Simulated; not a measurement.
# ZnSi2H4: results and run times by method

ZnSi2H4 has 7 atoms, and is taken here as neutral and with spin multiplicity 1. A run at the r²SCAN-D4/def2-SVP level (87 basis functions) took 1.2 s, on 1 thread of an AMD EPYC 9R45 (Zen 5). Every run below took under ten seconds.

Neighbour distances: Zn–Si 2.50 Å, Si–Si 2.29 Å, Zn–H 1.51 to 1.55 Å, Si–H 1.50 to 1.51 Å. Single points, run with an electronic-structure code. Each one ran with 1 thread of an AMD EPYC 9R45 (Zen 5).

| Method | Basis | Energy (hartree) | HOMO–LUMO gap (eV) | Wall time | Notes |
| --- | --- | --- | --- | --- | --- |
| r²SCAN-D4 | def2-SVP (87 functions) | −2360.11474 | 1.34 | 1.2 s | no search from other starts |
| HF | STO-3G (40 functions) | −2330.57676 | – | 1.6 s |  |

No ratio is drawn from the two times, since the runs differ in settings.

The r²SCAN-D4/def2-SVP run was launched with `dft run input.yaml --threads 1 --pin off --max-ram 2610MiB --events-out events.jsonl --progress --plain --runs-dir runs`.

Times are wall-clock times, each measured once on a shared host, where other jobs can slow it. The program was a development build of December 2026, and later builds may differ in speed. Unless noted, its times include a search for a lower state from other starts. Results belong to these settings; their convergence is not shown here.
